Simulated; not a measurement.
# EuCuGa3: results and run times by method

The system is a crystal of composition EuCuGa3. A relaxation of cell and atoms at the r²SCAN level (5 atoms, 10×10×10 k mesh) needed 3.0 min, on 8 threads of an Arm Neoverse V2.

Starting cell: 5 atoms, space group I-4m2, edges of 6.110 Å, angles of 139.6°, 139.6° and 58.4°, 18.95 Å³ per atom. Relaxations of cell and atoms, computed with an electronic-structure code. Further output: populations. Settings: a 10×10×10 k mesh; spin-polarised. Each run used 8 threads of an Arm Neoverse V2.

| Method | Basis | Relaxed volume (Å³/atom) | Gap (eV) | Net moment (μB) | Wall time |
| --- | --- | --- | --- | --- | --- |
| PBE | PAW, 420 eV | 19.23 | none | 6.90 | 92 s |
| PBEsol | PAW, 420 eV | 18.11 | none | 6.86 | 88 s |
| r²SCAN | PAW, 500 eV | 18.71 | none | 6.93 | 3.0 min |

No ratio to PBE is drawn for r²SCAN, since the runs differ in settings.

The r²SCAN run was launched with `dft run input.yaml --threads 8 --pin off --max-ram 14336MiB --backend cpu --events-out ev --progress --plain --runs-dir out`.

Times are wall-clock times, each measured once on a host shared with other jobs, which makes it rough. The times of the program are those of a development build of December 2026. Some runs may not have reached the lowest state. The results hold for the settings shown, and need not be converged.
